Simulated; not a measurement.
# The cost of calculations on C4H5FN2Se

C4H5FN2Se (SMILES Nc1c[se]nc1CF) has 13 atoms, and is taken here as neutral and with spin multiplicity 1. A run at the r²SCAN-D4/def2-SVP level (155 basis functions) finished in 3.0 s, on 2 threads of an Intel Xeon at 2.7 GHz.

Neighbour distances include: N–Se 1.77 Å, C–Se 1.85 Å, C–F 1.36 Å, C–N 1.30 to 1.38 Å. Single points, run with an electronic-structure code. Hardware for each run: 2 threads of an Intel Xeon at 2.7 GHz.

| Method | Basis | Energy (hartree) | Wall time | Notes |
| --- | --- | --- | --- | --- |
| r²SCAN-D4 | def2-SVP (155 functions) | −2765.53866 | 3.0 s | no search from other starts |
| HF | STO-3G (58 functions) | −2731.54934 | 0.59 s |  |

No ratio is drawn from the two times, since the runs differ in settings.

The r²SCAN-D4/def2-SVP run was launched with `dft run input.yaml --threads 2 --pin off --max-ram 5220MiB --events-out events.jsonl --progress --plain --runs-dir runs`.

Each time is the wall time of a single run on a host shared with other jobs, which makes it rough. The program was a development build of December 2026, and later builds may differ in speed. Unless noted, its times include a search for a lower state from other starts. Results belong to these settings; their convergence is not shown here.
